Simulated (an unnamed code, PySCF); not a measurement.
# What r²SCAN and CCSD(T) cost for C6H11Cl

C6H11Cl (SMILES CC1CCC(Cl)C1) has 18 atoms, and is taken here as neutral and with spin multiplicity 1. A run at the CCSD(T)/def2-SVP level (157 basis functions) took 2.4 min in the unnamed code, on 2 threads of an Intel Xeon at 2.5 GHz (Skylake/Cascade Lake).

Neighbour distances: C–Cl 1.81 Å, C–C 1.52 to 1.55 Å, C–H 1.10 Å. Single points, run with the unnamed code. Each run used 2 threads of an Intel Xeon at 2.5 GHz (Skylake/Cascade Lake).

| Method | Basis | Energy (hartree) | Correlation energy (hartree) | Wall time | Notes |
| --- | --- | --- | --- | --- | --- |
| MP2 | def2-TZVPP (382 functions) | −694.44049 | −1.22619 | 67 s | 11 frozen orbitals |
| CCSD(T) | def2-SVP (157 functions) | −693.90571 | −1.10030 | 2.4 min | 11 frozen orbitals |

No ratio is drawn from the two times, since the runs differ in settings.

Another geometry was used too. Neighbour distances: C–Cl 1.79 Å, C–C 1.52 to 1.54 Å, C–H 1.09 Å. NMR calculation, run with PySCF 2.14.0 (with in-house routines). Settings: pcSseg-1 (181 functions); density fitting; PBE0. Result: mean C shielding 145.3 ppm, mean H shielding 29.78 ppm, HOMO–LUMO gap 9.16 eV.

Another geometry was used too. Neighbour distances: C–Cl 1.78 Å, C–C 1.52 to 1.55 Å, C–H 1.09 Å. Single point, run with the unnamed code. Settings: def2-SVP (157 functions); no search from other starts. r²SCAN-D4 took 6.9 s on 2 threads of an Intel Xeon at 2.5 GHz (Skylake/Cascade Lake). Result: energy −694.97915 hartree, HOMO–LUMO gap 7.25 eV.

The CCSD(T)/def2-SVP run was launched with `dft run input.yaml --threads 2 --pin off --max-ram 5220MiB --events-out events.jsonl --progress --plain --runs-dir runs`.

Each time is the wall time of a single run on a shared host, where other jobs can slow it. The times of the unnamed code are those of a development build of December 2026. Unless noted, its times include a search for a lower state from other starts. Results belong to these settings; their convergence is not shown here.
